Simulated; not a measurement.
# How long does CCSD(T) take for C2H7GeNSi?

C2H7GeNSi (SMILES C#C[SiH](N)[GeH3]) has 12 atoms, and is taken here as neutral and with spin multiplicity 1. A run at the CCSD(T)/def2-SVP level (127 basis functions) needed 9.0 s, on 2 threads of an AMD EPYC 9R45 (Zen 5). Every run below took under ten seconds.

Neighbour distances include: Ge–Si 2.40 Å, Si–N 1.74 Å, Si–C 1.84 Å, C–C 1.22 Å. Single points, run with an electronic-structure code. Each run used 2 threads of an AMD EPYC 9R45 (Zen 5).

| Method | Basis | Energy (hartree) | Correlation energy (hartree) | HOMO–LUMO gap (eV) | Dipole (D) | Wall time | Notes |
| --- | --- | --- | --- | --- | --- | --- | --- |
| PBE0 | def2-SVPD (178 functions) | −2500.64436 | – | 6.78 | 1.24 | 3.6 s | also forces |
| MP2 | def2-TZVPP (281 functions) | −2499.50024 | −0.89991 | – | – | 4.5 s | 17 frozen orbitals |
| CCSD(T) | def2-SVP (127 functions) | −2498.89673 | −0.82346 | – | – | 9.0 s | 17 frozen orbitals |

No ratio to PBE0/def2-SVPD is drawn for MP2/def2-TZVPP or CCSD(T)/def2-SVP, since the runs differ in settings.

Another geometry was used too. Neighbour distances include: Ge–Si 2.34 Å, Si–N 1.72 Å, Si–C 1.85 Å, C–C 1.20 Å. Single point, computed with an electronic-structure code. Settings: def2-SVP (127 functions); no search from other starts. r²SCAN-D4 took 1.1 s on 2 threads of an AMD EPYC 9R45 (Zen 5). Result: energy −2501.06044 hartree, HOMO–LUMO gap 5.28 eV.

The CCSD(T)/def2-SVP run was launched with `dft run input.yaml --threads 2 --pin off --max-ram 5220MiB --events-out events.jsonl --progress --plain --runs-dir runs`.

Each time is the wall time of a single run on a host shared with other jobs, which makes it rough. The times of the program are those of a development build of December 2026. Unless noted, its times include a search for a lower state from other starts. Results belong to these settings; their convergence is not shown here.
